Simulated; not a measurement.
# The cost of calculations on LiBiO3

The system is a crystal of composition LiBiO3. A run at the r²SCAN level (5 atoms, 6×6×6 k mesh) needed 2.0 s, on 2 threads of an AMD EPYC 7R13 (Zen 3). Every run below took under ten seconds.

Cell: 5 atoms, space group Pm-3m, edges of 4.118 Å, angles of 90°, 13.97 Å³ per atom. Single points with forces, stress and bands on a path, run with an electronic-structure code. Settings: a 6×6×6 k mesh; no spin polarisation. Each run used 2 threads of an AMD EPYC 7R13 (Zen 3).
- PBE (plane waves to 420 eV with PAW): 1.4 s; no gap, pressure 6.0 GPa
- r²SCAN (plane waves to 500 eV with PAW): 2.0 s; no gap, pressure 0.0 GPa

No cost ratio is given, since the runs differ in settings.

Starting cell: 5 atoms, space group Pm-3m, edges of 4.193 Å, angles of 90°, 14.74 Å³ per atom. Relaxation of cell and atoms, computed with an electronic-structure code. Further output: fields on a grid. Settings: plane waves to 500 eV with PAW; a 6×6×6 k mesh; no spin polarisation. r²SCAN took 6.3 s on 2 threads of an AMD EPYC 7R13 (Zen 3). Result: relaxed volume 13.97 Å³/atom, no gap.

The r²SCAN (single point) run was launched with `dft run input.yaml --threads 2 --pin off --max-ram 20275MiB --backend cpu --events-out ev --progress --plain --runs-dir out`.

Each time is the wall time of a single run on a shared host, where other jobs can slow it. The program was a development build of December 2026, and later builds may differ in speed. The results hold for the settings shown, and need not be converged.
